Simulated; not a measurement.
# CH4LiNaSi: results and run times by method

CH4LiNaSi (SMILES [Li][Si+](C)[NaH-]) has 8 atoms, and is taken here as neutral and with spin multiplicity 1. A run at the r²SCAN-D4/def2-SVP level (76 basis functions) took 3.6 s, on 1 thread of an Arm Neoverse V2.

Neighbour distances include: Na–Si 2.90 Å, Si–C 1.94 Å, Li–Si 2.48 Å, Na–H 1.63 Å. Single points, run with an electronic-structure code. Each run used 1 thread of an Arm Neoverse V2.

| Method | Basis | Energy (hartree) | Wall time | Notes |
| --- | --- | --- | --- | --- |
| r²SCAN-D4 | def2-SVP (76 functions) | −499.40158 | 3.6 s | no search from other starts |
| HF | STO-3G (32 functions) | −492.34296 | 0.18 s |  |

No cost ratio is given, since the runs differ in settings.

The r²SCAN-D4/def2-SVP run was launched with `dft run input.yaml --threads 1 --pin off --max-ram 2610MiB --events-out events.jsonl --progress --plain --runs-dir runs`.

Each time is the wall time of a single run on a host shared with other jobs, which makes it rough. The times of the program are those of a development build of December 2026. Unless noted, its times include a search for a lower state from other starts. The results hold for the settings shown, and need not be converged.
